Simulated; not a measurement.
# The cost of calculations on Si5H3

Si5H3 has 8 atoms, and is taken here with a charge of +1 and with spin multiplicity 1. A run at the CCSD(T)/def2-TZVPP level (252 basis functions) took 69 s, on 4 threads of an Arm Neoverse V2, building on an earlier run. Every run below took under five minutes.

Neighbour distances: Si–Si 2.29 to 2.52 Å, Si–H 1.50 to 1.51 Å. Single points, run with an electronic-structure code. Settings: no search from other starts; started from an earlier run. Each run used 4 threads of an Arm Neoverse V2.

| Method | Basis | Energy (hartree) | Correlation energy (hartree) | HOMO–LUMO gap (eV) | Wall time | Notes |
| --- | --- | --- | --- | --- | --- | --- |
| PBE-D4 | def2-TZVP (203 functions) | −1448.25293 | – | 1.58 | 2.3 s |  |
| r²SCAN-D4 | def2-TZVP (203 functions) | −1448.83109 | – | 1.75 | 5.5 s | also forces |
| HF | def2-TZVP (203 functions) | −1446.09052 | – | 7.73 | 1.9 s |  |
| B3LYP-D4 | def2-TZVP (203 functions) | −1449.06811 | – | 2.80 | 3.3 s |  |
| PBE0-D4 | def2-TZVP (203 functions) | −1448.37079 | – | 3.10 | 4.1 s |  |
| B2PLYP | def2-TZVP (203 functions) | −1448.34648 | – | – | 6.0 s | 25 frozen orbitals |
| MP2 | def2-TZVP (203 functions) | −1446.60779 | −0.51725 | – | 3.0 s | 25 frozen orbitals |
| RPA@PBE | def2-TZVP (203 functions) | −1446.97434 | −0.95953 | – | 4.4 s | 25 frozen orbitals |
| CCSD(T) | def2-TZVPP (252 functions) | −1446.71769 | −0.62639 | – | 69 s | 25 frozen orbitals |

No ratio to PBE-D4/def2-TZVP is drawn for the higher levels, because of different settings or a start from an earlier run.

The CCSD(T)/def2-TZVPP run was launched with `dft run in.yaml --threads 4 --pin off --events-out ev --progress --plain --max-ram 4787MiB`.

Each time is the wall time of a single run on a shared host, where other jobs can slow it. The times of the program are those of a development build of December 2026. The results hold for the settings shown, and need not be converged.
